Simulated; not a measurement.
# The cost of calculations on CH3MgSSi

CH3MgSSi has 7 atoms, and is taken here with a charge of +1 and with spin multiplicity 3, which need not be its ground state. A run at the PBE0/def2-TZVPD level (188 basis functions) needed 40 s, on 2 threads of an Intel Xeon at 2.7 GHz. Every run below took under a minute.

Neighbour distances include: Si–S 2.04 Å, Mg–S 2.45 Å, Mg–Si 2.72 Å, Si–C 1.83 Å. Single point, run with an electronic-structure code. Settings: def2-TZVPD (188 functions); unrestricted. PBE0 took 40 s on 2 threads of an Intel Xeon at 2.7 GHz. Result: energy −926.96232 hartree.

Another geometry was used too. Neighbour distances include: Si–S 2.08 Å, Mg–S 2.43 Å, Mg–Si 2.82 Å, Si–C 1.87 Å. Single point, computed with an electronic-structure code. Settings: def2-SVP (83 functions); unrestricted; no search from other starts. r²SCAN-D4 took 3.6 s on 2 threads of an Intel Xeon at 2.7 GHz. Result: energy −926.92981 hartree.

The PBE0/def2-TZVPD run was launched with `dft run input.yaml --threads 2 --pin off --max-ram 4350MiB --events-out events.jsonl --progress --plain --runs-dir runs`.

Each time is the wall time of a single run on a shared host, where other jobs can slow it. The program was a development build of December 2026, and later builds may differ in speed. Unless noted, its times include a search for a lower state from other starts. Results belong to these settings; their convergence is not shown here.
